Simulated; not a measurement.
# The cost of calculations on C4H5Li

C4H5Li has 10 atoms, and is taken here as neutral and with spin multiplicity 1. A run at the r²SCAN-D4/def2-SVP level (90 basis functions) needed 2.0 s, on 2 threads of an Arm Neoverse V1.

Neighbour distances: C–C 1.33 to 1.46 Å, Li–C 1.90 to 2.51 Å, C–H 1.08 to 1.09 Å. Single points, computed with an electronic-structure code. Each run used 2 threads of an Arm Neoverse V1.
- r²SCAN-D4 (def2-SVP, 90 functions; no search from other starts): 2.0 s; energy −162.65019 hartree
- HF (STO-3G, 30 functions): 0.12 s; energy −159.73358 hartree

No cost ratio is given, since the runs differ in settings.

The r²SCAN-D4/def2-SVP run was launched with `dft run input.yaml --threads 2 --pin off --max-ram 4350MiB --events-out events.jsonl --progress --plain --runs-dir runs`.

Times are wall-clock times, each measured once on a host shared with other jobs, which makes it rough. The program was a development build of December 2026, and later builds may differ in speed. Unless noted, its times include a search for a lower state from other starts. The results hold for the settings shown, and need not be converged.
